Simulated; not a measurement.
# The cost of calculations on Hf15InO31

The system is a supercell of composition Hf15InO31 with a charge of −1 per cell. A run at the HSE06 level (47 atoms, 1×1×1 shifted k mesh) finished in 28 s, on one NVIDIA H100 GPU and 4 threads of an AMD EPYC 7R13 (Zen 3).

Cell: 47 atoms, edges of 10.192, 10.353 and 5.271 Å, angles of 90°, 99.6° and 90°, 11.67 Å³ per atom. Single points with forces, populations and analysis of states, computed with an electronic-structure code. Settings: a 1×1×1 shifted k mesh; no spin polarisation; symmetry off. Each run used one NVIDIA H100 GPU and 4 threads of an AMD EPYC 7R13 (Zen 3).

| Method | Basis | Gap (eV) | Largest force (eV/Å) | Wall time |
| --- | --- | --- | --- | --- |
| r²SCAN | PAW, 500 eV | 3.15 | 0.182 | 6.3 s |
| HSE06 | PAW, 420 eV | 3.93 | 0.233 | 28 s |

No ratio is drawn from the two times, since the runs differ in settings. At one k point in this cell, the results of HSE06 may be off.

The HSE06 run was launched with `dft run in.yaml --threads 4 --pin off --max-ram 61750MiB --runs-dir r --events-out ev --progress --plain --backend cuda --devices 0, --max-vram 37GiB`.

Times are wall-clock times, each measured once on a host shared with other jobs, which makes it rough. Other jobs may have used the GPU too. The times of the program are those of a development build of December 2026. Gaps lie between the cell's highest filled and lowest empty level on the k mesh. The 1×1×1 mesh is coarse, and a denser one would cost more. The results hold for the settings shown, and need not be converged.
